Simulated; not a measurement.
# How long does r²SCAN take for C2H5AlBr?

C2H5AlBr has 9 atoms, and is taken here as neutral and with spin multiplicity 2. A run at the r²SCAN-D4/def2-SVP level (103 basis functions) needed 2.4 s, on 2 threads of an Intel Xeon 6975P-C (Granite Rapids). Every run below took under ten seconds.

Neighbour distances include: Al–Br 2.28 Å, Al–C 2.10 Å, C–C 1.31 Å, Al–H 1.56 to 1.57 Å. Single points, run with an electronic-structure code. Settings: unrestricted. Each run used 2 threads of an Intel Xeon 6975P-C (Granite Rapids).
- r²SCAN-D4 (def2-SVP, 103 functions; no search from other starts): 2.4 s; energy −2895.21987 hartree
- HF (STO-3G, 42 functions): 0.52 s; energy −2861.32638 hartree

No cost ratio is given, since the runs differ in settings. ⟨S²⟩ of the unrestricted determinant reaches 1.09, against 0.75 for a pure spin state.

The r²SCAN-D4/def2-SVP run was launched with `dft run input.yaml --threads 2 --pin off --max-ram 4350MiB --events-out events.jsonl --progress --plain --runs-dir runs`.

Each time is the wall time of a single run on a shared host, where other jobs can slow it. The times of the program are those of a development build of December 2026. Unless noted, its times include a search for a lower state from other starts. The results hold for the settings shown, and need not be converged.
